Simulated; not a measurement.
# Timings for C2H6CuN: PBE, BCCD(T) and more

C2H6CuN has 10 atoms, and is taken here with a charge of +1 and with spin multiplicity 2. A run at the BCCD(T)/6-31G* level (88 basis functions) finished in 81 s, on 2 threads of an Arm Neoverse V1. Every run below took under five minutes.

Neighbour distances include: Cu–N 1.97 Å, Cu–C 1.87 Å, C–C 1.35 Å, N–H 1.03 Å. Single points, computed with an electronic-structure code. Settings: def2-TZVP (174 functions); unrestricted; no search from other starts; started from an earlier run. Each run used 4 threads of an Arm Neoverse V1.
- PBE-D4: 11 s; energy −1774.45299 hartree
- r²SCAN-D4: 18 s; energy −1774.77468 hartree
- PBE0-D4: 13 s; energy −1774.45576 hartree

No ratio to PBE-D4 is drawn for r²SCAN-D4 or PBE0-D4, because of a start from an earlier run.

Another geometry was used too. Neighbour distances include: Cu–N 1.97 Å, Cu–C 1.88 Å, C–C 1.34 Å, N–H 1.02 Å. Single point, run with an electronic-structure code. Settings: 6-31G* (88 functions); unrestricted; no search from other starts; density fitting. BCCD(T) (8 frozen orbitals) took 81 s on 2 threads of an Arm Neoverse V1. Result: energy −1772.87865 hartree, correlation energy −0.76693 hartree.

The T1 diagnostic reaches 0.049, so coupled cluster is less dependable here than usual.

The BCCD(T)/6-31G* run was launched with `dft run in.yaml --threads 2 --pin off --events-out ev --progress --plain --max-ram 4352MiB`.

Times are wall-clock times, each measured once on a host shared with other jobs, which makes it rough. The program was a development build of December 2026, and later builds may differ in speed. The results hold for the settings shown, and need not be converged.
